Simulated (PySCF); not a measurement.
# What BP86 and CAM-B3LYP cost for HfOF3

HfOF3 has 5 atoms, and is taken here with a charge of −1 and with spin multiplicity 1. A run at the CAM-B3LYP level (88 basis functions) took 3.7 s in PySCF, on 2 threads of an Arm Neoverse V1, building on an earlier run.

Neighbour distances: Hf–F 1.99 Å, Hf–O 1.82 Å. Single points with forces, run with PySCF 2.14.0. Settings: Hf def2-SVP with ECP60, O def2-SVP, F def2-SVP (88 functions); density fitting; started from an earlier run. Each run used 2 threads of an Arm Neoverse V1.

| Method | Energy (hartree) | HOMO–LUMO gap (eV) | Wall time |
| --- | --- | --- | --- |
| BP86 | −422.93925 | 4.65 | 3.0 s |
| r²SCAN | −422.71631 | 5.30 | 4.5 s |
| CAM-B3LYP | −422.72073 | 8.54 | 3.7 s |
| TPSSh | −422.82896 | 5.50 | 4.1 s |

No ratio to BP86 is drawn for r²SCAN, CAM-B3LYP or TPSSh, because of a start from an earlier run.

The CAM-B3LYP run was launched with `OMP_NUM_THREADS=2 python run.py`.

Each time is the wall time of a single run on a shared host, where other jobs can slow it. The results hold for the settings shown, and need not be converged.
